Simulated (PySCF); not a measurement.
# Timings for SiHCl4: BLYP and ωB97X

SiHCl4 (SMILES Cl[SiH-](Cl)(Cl)Cl) has 6 atoms, and is taken here with a charge of −1 and with spin multiplicity 1. A run at the ωB97X-D3(BJ)/ma-def2-TZVP level (211 basis functions) needed 7.0 s in PySCF, on 1 thread of an Intel Xeon 6975P-C (Granite Rapids).

Neighbour distances: Si–Cl 2.17 to 2.20 Å, Si–H 1.49 Å. Single points, computed with PySCF 2.14.0 (with in-house routines). Settings: density fitting. Hardware for each run: 1 thread of an Intel Xeon 6975P-C (Granite Rapids).

| Method | Basis | Energy (hartree) | HOMO–LUMO gap (eV) | Wall time | Notes |
| --- | --- | --- | --- | --- | --- |
| BLYP-D3(BJ) | def2-SVP (95 functions) | −2130.49624 | 5.03 | 1.4 s | continuum solvent, diethylether |
| ωB97X-D3(BJ) | ma-def2-TZVP (211 functions) | −2131.27458 | 10.38 | 7.0 s |  |

No cost ratio is given, since the runs differ in settings.

Each time is the wall time of a single run on a host shared with other jobs, which makes it rough. Results belong to these settings; their convergence is not shown here.
